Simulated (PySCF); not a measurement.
C8H12 at 2 levels of theory: results, times and hardware

C8H12 (SMILES C=C=CC(C=C)CC) has 20 atoms, and is taken here as neutral and with spin multiplicity 1. A TDDFT calculation at the B3LYP/def2-SVPD level (256 basis functions) took 56 s in PySCF, on 1 thread of an Intel Xeon at 2.8 GHz.

Neighbour distances: C–C 1.31 to 1.54 Å, C–H 1.09 to 1.10 Å. TDDFT calculation with polarisability, computed with PySCF 2.14.0 (with in-house routines). Settings: def2-SVPD (256 functions); density fitting; continuum solvent, chloroform. B3LYP (6 singlets) took 56 s on 1 thread of an Intel Xeon at 2.8 GHz. Result: lowest singlet excitation 5.54 eV, HOMO–LUMO gap 6.64 eV.

The geometry is the same as above. NMR calculation, run with PySCF 2.14.0 (with in-house routines). Settings: pcSseg-1 (196 functions); density fitting; continuum solvent, chloroform. PBE0 took 37 s on 1 thread of an Intel Xeon at 2.8 GHz. Result: mean C shielding 87.9 ppm, mean H shielding 27.94 ppm, HOMO–LUMO gap 7.14 eV.

Times are wall-clock times, each measured once on a shared host, where other jobs can slow it. Results belong to these settings; their convergence is not shown here.
